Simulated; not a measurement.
# Timings for GaAlNH: PBE, CCSDT(Q) and more

GaAlNH has 4 atoms, and is taken here as neutral and with spin multiplicity 3, which need not be its ground state. A run at the CCSDT(Q)/cc-pVDZ level (64 basis functions) needed 7.0 min, on 1 thread of an Arm Neoverse N1.

Neighbour distances: Ga–Al 2.50 Å, Ga–N 1.75 Å, N–H 1.02 Å. Single points, run with an electronic-structure code. Settings: cc-pVDZ (64 functions). Each run used 1 thread of an Arm Neoverse N1.

| Method | Energy (hartree) | Correlation energy (hartree) | Dipole (D) | Wall time | Notes |
| --- | --- | --- | --- | --- | --- |
| PBE | −2222.01505 | – | – | 16 s | unrestricted |
| revPBE | −2222.30061 | – | – | 15 s | unrestricted |
| r²SCAN | −2222.42973 | – | 2.82 | 41 s | unrestricted; also forces |
| HF | −2220.07539 | – | – | 40 s | unrestricted |
| B3LYP | −2222.56525 | – | – | 17 s | unrestricted |
| PBE0 | −2222.06500 | – | 2.81 | 20 s | unrestricted; also forces |
| r²SCAN0 | −2222.38329 | – | – | 36 s | unrestricted |
| B2PLYP | −2221.90347 | – | – | 45 s | 20 frozen orbitals; unrestricted |
| MP2 | −2220.28819 | −0.21279 | – | 53 s | 20 frozen orbitals; unrestricted; also forces |
| RPA@PBE | −2220.47843 | −0.47230 | – | 20 s | 20 frozen orbitals; unrestricted |
| CCSD(T) | −2220.38488 | −0.33676 | – | 2.4 min | 15 frozen orbitals; restricted open-shell |
| CCSDT(Q) | −2220.36560 | −0.31747 | – | 7.0 min | 20 frozen orbitals; restricted open-shell |

No ratio to PBE is drawn for the higher levels, because of different settings or searches for a lower state. Some correlated runs don't start from the lowest Hartree–Fock determinant. ⟨S²⟩ of the unrestricted determinant reaches 2.35, against 2.00 for a pure spin state. The T1 diagnostic reaches 0.077, so coupled cluster is less dependable here than usual.

Another geometry was used too. Neighbour distances: Ga–Al 2.01 Å, Ga–N 1.75 Å, N–H 1.02 Å. The geometry need not be a minimum. Single points, run with an electronic-structure code. Settings: cc-pVDZ (64 functions). Each one ran with 1 thread of an Arm Neoverse V2.

| Method | Energy (hartree) | Wall time | Notes |
| --- | --- | --- | --- |
| PBE | −2221.97147 | 6.5 s | unrestricted |
| SC-NEVPT2(4,4) | −2220.26532 | 9.5 s | frozen core; restricted open-shell |

No cost ratio is given, since the runs differ in settings.

The CCSDT(Q) run was launched with `dft run in.yaml --threads 1 --pin off --events-out ev --progress --plain --max-ram 2393MiB`.

Times are wall-clock times, each measured once on a host shared with other jobs, which makes it rough. The program was a development build of December 2026, and later builds may differ in speed. Unless noted, its times include a search for a lower state from other starts. The results hold for the settings shown, and need not be converged.
